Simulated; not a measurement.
# The cost of calculations on Ga2H4O2Cl2

Ga2H4O2Cl2 has 10 atoms, and is taken here as neutral and with spin multiplicity 1. A run at the r²SCAN-D4/def2-SVP level (148 basis functions) took 2.4 s, on 2 threads of a virtual AMD Turin (Zen 5). Every run below took under ten seconds.

Neighbour distances include: Ga–Ga 2.59 Å, Ga–Cl 2.10 to 2.14 Å, Ga–O 1.78 Å, Ga–H 1.54 Å. No bond of normal length joins Ga2H2OCl2 and H2O, which come within 2.35 Å. Single points, computed with an electronic-structure code. Hardware for each run: 2 threads of a virtual AMD Turin (Zen 5).

| Method | Basis | Energy (hartree) | HOMO–LUMO gap (eV) | Wall time | Notes |
| --- | --- | --- | --- | --- | --- |
| r²SCAN-D4 | def2-SVP (148 functions) | −4922.08511 | 4.07 | 2.4 s | no search from other starts |
| HF | STO-3G (68 functions) | −4861.06551 | – | 0.67 s |  |

No ratio is drawn from the two times, since the runs differ in settings.

The r²SCAN-D4/def2-SVP run was launched with `dft run input.yaml --threads 2 --pin off --max-ram 6090MiB --events-out events.jsonl --progress --plain --runs-dir runs`.

Each time is the wall time of a single run on a host shared with other jobs, which makes it rough. The program was a development build of December 2026, and later builds may differ in speed. Unless noted, its times include a search for a lower state from other starts. The results hold for the settings shown, and need not be converged.
